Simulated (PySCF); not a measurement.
# How long does PBE0 take for C4H15AlN2?

C4H15AlN2 (SMILES C[N+](C)(C)[AlH2-][CH2]N) has 22 atoms, and is taken here as neutral and with spin multiplicity 1. An NMR calculation at the PBE0/pcSseg-1 level (201 basis functions) finished in 65 s in PySCF, on 1 thread of an Arm Neoverse N1.

Neighbour distances include: Al–N 2.08 Å, Al–C 2.00 Å, C–N 1.47 Å, Al–H 1.61 Å. NMR calculations, run with PySCF 2.14.0 (with in-house routines). Settings: pcSseg-1 (201 functions); density fitting. Hardware for each run: 1 thread of an Arm Neoverse N1.

| Method | Mean C shielding (ppm) | Mean H shielding (ppm) | HOMO–LUMO gap (eV) | Wall time | Notes |
| --- | --- | --- | --- | --- | --- |
| KT2 | 138.6 | 28.71 | 4.83 | 86 s |  |
| PBE0 | 141.6 | 28.91 | 7.08 | 65 s | also field gradients |

No ratio is drawn from the two times, since the runs differ in settings.

Times are wall-clock times, each measured once on a shared host, where other jobs can slow it. The results hold for the settings shown, and need not be converged.
